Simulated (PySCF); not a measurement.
# How long does PBE0 take for C7H6F2?

C7H6F2 (SMILES FCc1ccccc1F) has 15 atoms, and is taken here as neutral and with spin multiplicity 1. An NMR calculation at the PBE0/pcSseg-1 level (183 basis functions) finished in 48 s in PySCF, on 1 thread of an Intel Xeon Platinum 8259CL (Cascade Lake).

Neighbour distances: C–F 1.35 to 1.37 Å, C–C 1.38 to 1.50 Å, C–H 1.08 to 1.10 Å. NMR calculations, computed with PySCF 2.14.0 (with in-house routines). Settings: density fitting. Each one ran with 1 thread of an Intel Xeon Platinum 8259CL (Cascade Lake).

| Method | Basis | Mean C shielding (ppm) | Mean H shielding (ppm) | HOMO–LUMO gap (eV) | Wall time | Notes |
| --- | --- | --- | --- | --- | --- | --- |
| KT3 | 6-31G (93 functions) | 86.6 | 26.45 | 5.07 | 30 s |  |
| PBE0 | pcSseg-1 (183 functions) | 58.5 | 24.65 | 6.79 | 48 s | also field gradients |

No cost ratio is given, since the runs differ in settings.

Times are wall-clock times, each measured once on a shared host, where other jobs can slow it. Results belong to these settings; their convergence is not shown here.
